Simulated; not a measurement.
# Timings for C3H9ClGe: r²SCAN, CCSD(T) and more

C3H9ClGe (SMILES C[CH]([GeH3])CCl) has 14 atoms, and is taken here as neutral and with spin multiplicity 1. A run at the CCSD(T)/def2-SVP level (137 basis functions) took 76 s, on 2 threads of an AMD EPYC (Zen 3).

Neighbour distances include: Ge–C 1.99 Å, C–Cl 1.82 Å, C–C 1.52 to 1.53 Å, Ge–H 1.54 to 1.55 Å. Single points, run with an electronic-structure code. Each one ran with 2 threads of an AMD EPYC (Zen 3).

| Method | Basis | Energy (hartree) | Correlation energy (hartree) | Wall time | Notes |
| --- | --- | --- | --- | --- | --- |
| MP2 | def2-TZVPP (309 functions) | −2654.74346 | −0.98710 | 31 s | 17 frozen orbitals |
| CCSD(T) | def2-SVP (137 functions) | −2654.09859 | −0.89208 | 76 s | 17 frozen orbitals |

No ratio is drawn from the two times, since the runs differ in settings.

Another geometry was used too. Neighbour distances include: Ge–C 2.00 Å, C–Cl 1.77 Å, C–C 1.52 Å, Ge–H 1.49 to 1.50 Å. Single point, computed with an electronic-structure code. Settings: def2-SVP (137 functions); no search from other starts. r²SCAN-D4 took 7.5 s on 2 threads of an AMD EPYC (Zen 3). Result: energy −2656.32306 hartree, HOMO–LUMO gap 7.45 eV.

The CCSD(T)/def2-SVP run was launched with `dft run input.yaml --threads 2 --pin off --max-ram 5220MiB --events-out events.jsonl --progress --plain --runs-dir runs`.

Each time is the wall time of a single run on a shared host, where other jobs can slow it. The program was a development build of December 2026, and later builds may differ in speed. Unless noted, its times include a search for a lower state from other starts. The results hold for the settings shown, and need not be converged.
